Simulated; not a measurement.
# Timings for CH4FNOSi: BLYP, CCSD(T) and more

CH4FNOSi has 9 atoms, and is taken here as neutral and with spin multiplicity 1. A run at the CCSD(T)/def2-TZVPP level (222 basis functions) took 4.8 min, on 2 threads of an Arm Neoverse N1. Every run below took under five minutes.

Neighbour distances include: Si–O 1.68 Å, Si–N 1.72 Å, Si–C 2.21 Å, C–F 1.37 Å. Single points, run with an electronic-structure code. Hardware for each run: 2 threads of an Arm Neoverse N1.

| Method | Basis | Energy (hartree) | Correlation energy (hartree) | HOMO–LUMO gap (eV) | Dipole (D) | Wall time | Notes |
| --- | --- | --- | --- | --- | --- | --- | --- |
| BLYP-D4 | def2-TZVPP (222 functions) | −559.94400 | – | 5.02 | – | 4.8 s |  |
| revPBE-D4 | def2-TZVPP (222 functions) | −559.85713 | – | 5.07 | – | 4.8 s |  |
| B97M-V | def2-TZVPP (222 functions) | −559.84596 | – | 5.67 | – | 25 s |  |
| r²SCAN-D4 | def2-TZVPP (222 functions) | −559.83439 | – | 5.74 | 2.33 | 12 s | also forces |
| HSE06-D4 | def2-TZVPP (222 functions) | −559.56945 | – | 6.59 | – | 7.5 s |  |
| PBE0-D4 | def2-TZVPP (222 functions) | −559.58845 | – | 7.38 | – | 8.0 s |  |
| r²SCAN0-D4 | def2-TZVPP (222 functions) | −559.79478 | – | 7.84 | – | 12 s |  |
| B2PLYP | def2-TZVPP (222 functions) | −559.69176 | – | – | – | 13 s | 9 frozen orbitals |
| MP2 | def2-QZVPP (418 functions) | −559.11651 | −1.04297 | – | – | 47 s | 9 frozen orbitals |
| RPA@PBE | def2-TZVPP (222 functions) | −559.50454 | −1.51891 | – | – | 13 s | 9 frozen orbitals |
| CCSD(T) | def2-TZVPP (222 functions) | −559.07701 | −1.02520 | – | – | 4.8 min | 9 frozen orbitals |

On like hardware and at like settings, B2PLYP/def2-TZVPP took about 2.6 times as long as BLYP-D4/def2-TZVPP, RPA@PBE/def2-TZVPP about 2.6 times and CCSD(T)/def2-TZVPP about 59 times. No ratio to BLYP-D4/def2-TZVPP is drawn for r²SCAN-D4/def2-TZVPP or MP2/def2-QZVPP, since the runs differ in settings.

The CCSD(T)/def2-TZVPP run was launched with `dft run in.yaml --threads 2 --pin off --events-out ev --progress --plain --max-ram 4352MiB`.

Times are wall-clock times, each measured once on a shared host, where other jobs can slow it. The program was a development build of December 2026, and later builds may differ in speed. Unless noted, its times include a search for a lower state from other starts. The results hold for the settings shown, and need not be converged.
